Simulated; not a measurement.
# How long does PBE0 take for Be6Te6?

Be6Te6 has 12 atoms, and is taken here with a charge of +1 and with spin multiplicity 2. A run at the PBE0-D4/def2-TZVP level (414 basis functions) took 7.0 s, on one NVIDIA H100 GPU and 2 threads of an AMD EPYC 7R13 (Zen 3), building on an earlier run.

Neighbour distances: Be–Te 2.36 to 2.49 Å. Single points, run with an electronic-structure code. Settings: def2-TZVP (414 functions); unrestricted; no search from other starts; density fitting; core potential; started from an earlier run. Each run used one NVIDIA H100 GPU and 2 threads of an AMD EPYC 7R13 (Zen 3).
- PBE-D4: 5.5 s; energy −1696.74056 hartree
- PBE0-D4: 7.0 s; energy −1696.87939 hartree

No ratio is drawn from the two times, because of a start from an earlier run.

The PBE0-D4 run was launched with `dft run in.yaml --threads 2 --pin off --events-out ev --progress --plain --max-ram 32768MiB --backend cuda --devices 0, --max-vram 18GiB`.

Times are wall-clock times, each measured once on a shared host, where other jobs can slow it. Other jobs may have used the GPU too. The times of the program are those of a development build of December 2026. Results belong to these settings; their convergence is not shown here.
